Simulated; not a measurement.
The cost of calculations on Si2PH5O3

Si2PH5O3 has 11 atoms, and is taken here with a charge of −1 and with spin multiplicity 2. A run at the BHLYP-D4/STO-3G level (47 basis functions) finished in 1.1 s, on 4 threads of an Arm Neoverse V1. Every run below took under a minute.

Neighbour distances include: Si–P 2.29 Å, P–O 1.64 to 1.67 Å, Si–O 1.64 to 1.68 Å, Si–H 1.49 Å. Single point, computed with an electronic-structure code. Settings: pcseg-2 (262 functions); restricted open-shell. SVWN5 took 11 s on 4 threads of an Arm Neoverse V1. Result: energy −1144.10894 hartree.

Another geometry was used too. Neighbour distances include: Si–P 2.28 Å, P–O 1.58 to 1.65 Å, Si–O 1.64 to 1.65 Å, Si–H 1.47 to 1.50 Å. The geometry need not be a minimum. Single point, run with an electronic-structure code. Settings: STO-3G (47 functions); unrestricted. BHLYP-D4 took 1.1 s on 4 threads of an Arm Neoverse V1. Result: energy −1134.98137 hartree.

The BHLYP-D4/STO-3G run was launched with:
    dft run in.yaml --threads 4 --pin off --events-out ev --progress --plain --max-ram 10444MiB

Each time is the wall time of a single run on a shared host, where other jobs can slow it. The times of the program are those of a development build of December 2026. Unless noted, its times include a search for a lower state from other starts. Results belong to these settings; their convergence is not shown here.
